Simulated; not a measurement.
# C4H3ClOS at 3 levels of theory: results, times and hardware

C4H3ClOS (SMILES O=CC(=C=S)CCl) has 10 atoms, and is taken here as neutral and with spin multiplicity 1. A run at the CCSD(T)/def2-SVP level (121 basis functions) needed 29 s, on 2 threads of an Arm Neoverse V1. Every run below took under a minute.

Neighbour distances include: C–Cl 1.81 Å, C–S 1.55 Å, C–O 1.21 Å, C–C 1.33 to 1.50 Å. Single points, computed with an electronic-structure code. Each one ran with 2 threads of an Arm Neoverse V1.
- MP2 (def2-TZVPP, 281 functions; 15 frozen orbitals): 17 s; energy −1086.38043 hartree, correlation energy −1.21651 hartree
- CCSD(T) (def2-SVP, 121 functions; 15 frozen orbitals): 29 s; energy −1085.65091 hartree, correlation energy −1.04799 hartree

No ratio is drawn from the two times, since the runs differ in settings.

Another geometry was used too. Neighbour distances include: C–Cl 1.79 Å, C–S 1.54 Å, C–O 1.20 Å, C–C 1.31 to 1.50 Å. Single point, run with an electronic-structure code. Settings: def2-SVP (121 functions); no search from other starts. r²SCAN-D4 took 3.3 s on 2 threads of an Arm Neoverse V1. Result: energy −1087.17812 hartree.

The CCSD(T)/def2-SVP run was launched with `dft run input.yaml --threads 2 --pin off --max-ram 4350MiB --events-out events.jsonl --progress --plain --runs-dir runs`.

Each time is the wall time of a single run on a shared host, where other jobs can slow it. The times of the program are those of a development build of December 2026. Unless noted, its times include a search for a lower state from other starts. Results belong to these settings; their convergence is not shown here.
